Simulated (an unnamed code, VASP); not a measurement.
# Timings for NaTl2F3: r²SCAN

The system is a crystal of composition NaTl2F3. A relaxation of cell and atoms at the r²SCAN+rVV10 level (6 atoms, 6×6×6 k mesh) needed 35 min in VASP, with 1 MPI rank on an Intel Xeon.

Starting cell: 6 atoms, space group P6/mmm, edges of 6.427, 6.427 and 3.745 Å, angles of 90°, 90° and 120°, 22.33 Å³ per atom. Relaxation of cell and atoms, run with VASP 6.6.1. Settings: plane waves to 660 eV with PAW (F, Na_pv, Tl_d); a 6×6×6 k mesh; no spin polarisation. r²SCAN+rVV10 took 35 min with 1 MPI rank on an Intel Xeon. Result: relaxed volume 22.02 Å³/atom, gap 0.50 eV.

The time of r²SCAN+rVV10 includes a first relaxation with PBE, which took 8.5 min.

Starting cell: 12 atoms, space group P1, edges of 6.523, 6.469 and 7.407 Å, angles of 90.4°, 89.6° and 120.9°, 22.35 Å³ per atom. Relaxation of cell and atoms, run with the unnamed code. Settings: plane waves to 420 eV with PAW; a 6×6×2 k mesh; no spin polarisation; PBEsol. Result: relaxed volume 20.65 Å³/atom, gap 2.68 eV.

Each step of the r²SCAN+rVV10 run was launched with `mpirun -np 1 vasp_std > vasp.out`.

Times are wall-clock times, each measured once on a shared host, where other jobs can slow it. Gaps are read on the k mesh, which can miss the band edges. The results hold for the settings shown, and need not be converged.
